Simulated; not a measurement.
# The cost of calculations on C3H2F2N2

C3H2F2N2 (SMILES Fc1cnc(F)[nH]1) has 9 atoms, and is taken here as neutral and with spin multiplicity 1. A run at the CCSD(T)/def2-SVP level (108 basis functions) finished in 14 s, on 2 threads of an Intel Xeon Platinum 8259CL (Cascade Lake). Every run below took under a minute.

Neighbour distances include: C–F 1.31 Å, C–N 1.28 to 1.38 Å, C–C 1.36 Å, N–H 1.01 Å. Single points, computed with an electronic-structure code. Each one ran with 2 threads of an Intel Xeon Platinum 8259CL (Cascade Lake).

| Method | Basis | Energy (hartree) | Correlation energy (hartree) | Wall time | Notes |
| --- | --- | --- | --- | --- | --- |
| MP2 | def2-TZVPP (245 functions) | −424.03468 | −1.34975 | 8.4 s | 7 frozen orbitals |
| CCSD(T) | def2-SVP (108 functions) | −423.30318 | −1.12236 | 14 s | 7 frozen orbitals |

No ratio is drawn from the two times, since the runs differ in settings.

Another geometry was used too. Neighbour distances include: C–F 1.32 to 1.33 Å, C–N 1.29 to 1.37 Å, C–C 1.36 Å, N–H 1.01 Å. Single point, computed with an electronic-structure code. Settings: def2-SVP (108 functions); no search from other starts. r²SCAN-D4 took 1.9 s on 2 threads of an Intel Xeon Platinum 8259CL (Cascade Lake). Result: energy −424.16014 hartree, HOMO–LUMO gap 5.80 eV.

The CCSD(T)/def2-SVP run was launched with `dft run input.yaml --threads 2 --pin off --max-ram 5220MiB --events-out events.jsonl --progress --plain --runs-dir runs`.

Each time is the wall time of a single run on a shared host, where other jobs can slow it. The program was a development build of December 2026, and later builds may differ in speed. Unless noted, its times include a search for a lower state from other starts. Results belong to these settings; their convergence is not shown here.
